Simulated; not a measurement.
# The cost of calculations on C5H7FN2Si

C5H7FN2Si (SMILES C=C(F)c1cncn1[SiH3]) has 16 atoms, and is taken here as neutral and with spin multiplicity 1. A run at the r²SCAN-D4/def2-SVP level (165 basis functions) took 2.6 s, on 4 threads of an Arm Neoverse V1. Every run below took under ten seconds.

Neighbour distances include: Si–N 1.77 Å, C–F 1.37 Å, C–N 1.30 to 1.38 Å, C–C 1.33 to 1.44 Å. Single points, computed with an electronic-structure code. Hardware for each run: 4 threads of an Arm Neoverse V1.
- r²SCAN-D4 (def2-SVP, 165 functions; no search from other starts): 2.6 s; energy −692.93834 hartree
- HF (STO-3G, 56 functions): 0.28 s; energy −682.19810 hartree

No cost ratio is given, since the runs differ in settings.

The r²SCAN-D4/def2-SVP run was launched with `dft run input.yaml --threads 4 --pin off --max-ram 7830MiB --events-out events.jsonl --progress --plain --runs-dir runs`.

Times are wall-clock times, each measured once on a host shared with other jobs, which makes it rough. The times of the program are those of a development build of December 2026. Unless noted, its times include a search for a lower state from other starts. The results hold for the settings shown, and need not be converged.
